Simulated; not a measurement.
# What PBE and RPA@PBE cost for Ni3

Ni3 has 3 atoms, and is taken here as neutral and with spin multiplicity 5, which need not be its ground state. A run at the RPA@PBE/def2-TZVP level (135 basis functions) finished in 23 s, on 4 threads of an Arm Neoverse V2, building on an earlier run.

Neighbour distances: Ni–Ni 2.35 to 2.60 Å. Single points, run with an electronic-structure code. Settings: def2-TZVP (135 functions); unrestricted; no search from other starts; started from an earlier run. Hardware for each run: 4 threads of an Arm Neoverse V2.

| Method | Energy (hartree) | Correlation energy (hartree) | Wall time | Notes |
| --- | --- | --- | --- | --- |
| PBE-D4 | −4524.29100 | – | 21 s |  |
| revPBE-D4 | −4524.71646 | – | 40 s |  |
| r²SCAN-D4 | −4524.92210 | – | 51 s |  |
| HF | −4520.40223 | – | 36 s |  |
| CAM-B3LYP-D4 | −4525.22042 | – | 72 s |  |
| PBE0-D4 | −4524.23069 | – | 68 s |  |
| r²SCAN0-D4 | −4524.74187 | – | 57 s |  |
| B2PLYP | −4524.29713 | – | 1.8 min | 15 frozen orbitals |
| RPA@PBE | −4522.67716 | −2.73441 | 23 s | 15 frozen orbitals |

No ratio to PBE-D4 is drawn for the higher levels, because of a start from an earlier run. ⟨S²⟩ of the unrestricted determinant reaches 6.15, against 6.00 for a pure spin state.

The RPA@PBE run was launched with `dft run in.yaml --threads 4 --pin off --events-out ev --progress --plain --max-ram 3916MiB`.

Each time is the wall time of a single run on a host shared with other jobs, which makes it rough. The times of the program are those of a development build of December 2026. The results hold for the settings shown, and need not be converged.
